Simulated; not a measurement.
# How long does CCSDT(Q) take for AlGe2?

AlGe2 has 3 atoms, and is taken here with a charge of +1 and with spin multiplicity 5, which need not be its ground state. A run at the CCSDT(Q)/cc-pVTZ level (120 basis functions) finished in 11 s, on one NVIDIA H100 GPU and 2 threads of an AMD EPYC 7R13 (Zen 3). Every run below took under a minute.

Neighbour distances: Ge–Ge 2.37 Å, Al–Ge 2.52 Å. Single points, computed with an electronic-structure code. Settings: cc-pVTZ (120 functions); unrestricted.

| Method | Energy (hartree) | Correlation energy (hartree) | Wall time | Hardware | Notes |
| --- | --- | --- | --- | --- | --- |
| PBE | −4395.43149 | – | 3.4 s | 1 × NVIDIA H100 + 2 threads, AMD EPYC 7R13 (Zen 3) |  |
| r²SCAN | −4396.13898 | – | 7.0 s | 1 × NVIDIA H100 + 2 threads, AMD EPYC 7R13 (Zen 3) | also forces |
| HF | −4392.45498 | – | 7.5 s | 1 thread, AMD EPYC 7R13 (Zen 3) |  |
| B3LYP | −4396.29364 | – | 2.1 s | 1 × NVIDIA H100 + 2 threads, AMD EPYC 7R13 (Zen 3) |  |
| PBE0 | −4395.55426 | – | 2.3 s | 1 × NVIDIA H100 + 2 threads, AMD EPYC 7R13 (Zen 3) | also forces |
| ωB97X-V | −4395.73661 | – | 3.3 s | 1 × NVIDIA H100 + 2 threads, AMD EPYC 7R13 (Zen 3) |  |
| B2PLYP | −4395.24638 | – | 2.2 s | 1 × NVIDIA H100 + 2 threads, AMD EPYC 7R13 (Zen 3) | 33 frozen orbitals |
| RPA@PBE | −4392.78293 | −0.37296 | 4.2 s | 1 × NVIDIA H100 + 2 threads, AMD EPYC 7R13 (Zen 3) | 33 frozen orbitals |
| CCSD(T) | −4392.68179 | −0.22681 | 15 s | 1 × NVIDIA H100 + 2 threads, AMD EPYC 7R13 (Zen 3) | 33 frozen orbitals; also forces |
| CCSDT(Q) | −4392.68462 | −0.22964 | 11 s | 1 × NVIDIA H100 + 2 threads, AMD EPYC 7R13 (Zen 3) | 33 frozen orbitals |

No ratio to PBE is drawn for the higher levels, because of different settings or searches for a lower state. CCSDT(Q) lies 2.83 millihartree below CCSD(T).

The CCSDT(Q) run was launched with `dft run in.yaml --threads 2 --pin off --events-out ev --progress --plain --max-ram 16896MiB --backend cuda --devices 0, --max-vram 18GiB`.

Times are wall-clock times, each measured once on a host shared with other jobs, which makes it rough. Other jobs may have used the GPU too. The times of the program are those of a development build of December 2026. Unless noted, its times include a search for a lower state from other starts. Results belong to these settings; their convergence is not shown here.
